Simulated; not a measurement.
# Timings for CHAgS: HF and r²SCAN

CHAgS has 4 atoms, and is taken here as neutral and with spin multiplicity 1. A run at the r²SCAN-D4/def2-SVP level (68 basis functions) needed 2.1 s, on 1 thread of an Arm Neoverse V1. Every run below took under ten seconds.

Neighbour distances: Ag–S 3.10 Å, Ag–C 2.03 Å, C–S 1.64 Å, S–H 1.38 Å. Single points, computed with an electronic-structure code. Hardware for each run: 1 thread of an Arm Neoverse V1.
- r²SCAN-D4 (def2-SVP, 68 functions; no search from other starts; core potential): 2.1 s; energy −583.57887 hartree
- HF (STO-3G, 42 functions): 0.86 s; energy −5577.53527 hartree

No ratio is drawn from the two times, since the runs differ in settings.

The r²SCAN-D4/def2-SVP run was launched with `dft run input.yaml --threads 1 --pin off --max-ram 2610MiB --events-out events.jsonl --progress --plain --runs-dir runs`.

Each time is the wall time of a single run on a shared host, where other jobs can slow it. The times of the program are those of a development build of December 2026. Unless noted, its times include a search for a lower state from other starts. The results hold for the settings shown, and need not be converged.
